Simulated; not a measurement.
Timings for AuPHF3: PBE, PBE0 and more

AuPHF3 has 6 atoms, and is taken here as neutral and with spin multiplicity 3, which need not be its ground state. A run at the PBE0-D4/def2-TZVP level (176 basis functions) finished in 40 s, on 4 threads of an Intel Xeon at 2.5 GHz. Every run below took under a minute.

Neighbour distances: Au–P 2.30 Å, P–F 1.60 Å, Au–H 1.62 Å. Single points, computed with an electronic-structure code. Settings: def2-TZVP (176 functions); unrestricted; no search from other starts; core potential. Each run used 4 threads of an Intel Xeon at 2.5 GHz.

Method     Energy (hartree)  Wall time  Notes
PBE-D4     −776.95080        18 s       started from an earlier run
r²SCAN-D4  −777.25419        34 s       started from an earlier run
PBE0-D4    −776.92028        40 s

No ratio to PBE-D4 is drawn for r²SCAN-D4 or PBE0-D4, because of different settings or a start from an earlier run.

The PBE0-D4 run was launched with:
    dft run in.yaml --threads 4 --pin off --events-out ev --progress --plain --max-ram 3916MiB

Each time is the wall time of a single run on a shared host, where other jobs can slow it. The times of the program are those of a development build of December 2026. The results hold for the settings shown, and need not be converged.
